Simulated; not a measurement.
# What PBE and r²SCAN cost for MgZr7O15

The system is a periodic cell of composition MgZr7O15. A relaxation of cell and atoms at the r²SCAN level (23 atoms, 2×4×4 k mesh) finished in 75 s, on 8 threads of an AMD EPYC 9R45 (Zen 5). Every run below took under five minutes.

Starting cell: 23 atoms, space group Cm, edges of 10.125, 5.062 and 5.062 Å, angles of 90°, 11.28 Å³ per atom. Relaxations of cell and atoms, run with an electronic-structure code. Settings: a 2×4×4 k mesh; no spin polarisation.
- PBE (plane waves to 420 eV with PAW (an earlier set)): 72 s on 8 threads of an Intel Xeon Platinum 8488C (Sapphire Rapids); relaxed volume 11.91 Å³/atom, gap 3.66 eV
- PBEsol (plane waves to 420 eV with PAW (an earlier set)): 63 s on 8 threads of an Intel Xeon Platinum 8488C (Sapphire Rapids); relaxed volume 11.51 Å³/atom, gap 3.68 eV
- r²SCAN (plane waves to 500 eV with PAW (an earlier set)): 75 s on 8 threads of an AMD EPYC 9R45 (Zen 5); relaxed volume 11.68 Å³/atom, gap 4.16 eV

No ratio to PBE is drawn for r²SCAN, since the runs differ in hardware and settings.

The r²SCAN run was launched with `dft run input.yaml --threads 8 --pin off --max-ram 24576MiB --backend cpu --events-out ev --progress --plain --runs-dir out`.

Each time is the wall time of a single run on a host shared with other jobs, which makes it rough. The times of the program are those of a development build of December 2026. Gaps are read on the k mesh, which can miss the band edges. Results belong to these settings; their convergence is not shown here.
